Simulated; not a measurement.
# GaH3Cl: results and run times by method

GaH3Cl has 5 atoms, and is taken here as neutral and with spin multiplicity 2. A geometry optimisation at the B3LYP-D4/def2-SVP level (65 basis functions) finished in 26 s, on 1 thread of an Intel Xeon 6975P-C (Granite Rapids).

Neighbour distances at the start: Ga–Cl 2.17 Å, Ga–H 1.56 to 1.57 Å. No bond of normal length joins GaH2Cl and H, which come within 1.86 Å. Geometry optimisation, run with an electronic-structure code. Settings: def2-SVP (65 functions); unrestricted. B3LYP-D4 took 26 s on 1 thread of an Intel Xeon 6975P-C (Granite Rapids). Result: energy −2386.51430 hartree, dipole 1.81 D.

Neighbour distances at the start: Ga–Cl 2.22 Å, Ga–H 1.57 Å. No bond of normal length joins GaH2Cl and H, which come within 2.57 Å. Geometry optimisation, run with an electronic-structure code. Settings: def2-SVP (65 functions); unrestricted. PBE took 17 s on 1 thread of an Arm Neoverse V2. Result: energy −2385.90899 hartree, dipole 1.73 D.

The B3LYP-D4 run was launched with `dft run input.yaml --threads 1 --pin off --max-ram 2048MiB --backend cpu --events-out ev --progress --plain --runs-dir out`.

Each time is the wall time of a single run on a shared host, where other jobs can slow it. The times of the program are those of a development build of December 2026. Unless noted, its times include a search for a lower state from other starts. The results hold for the settings shown, and need not be converged.
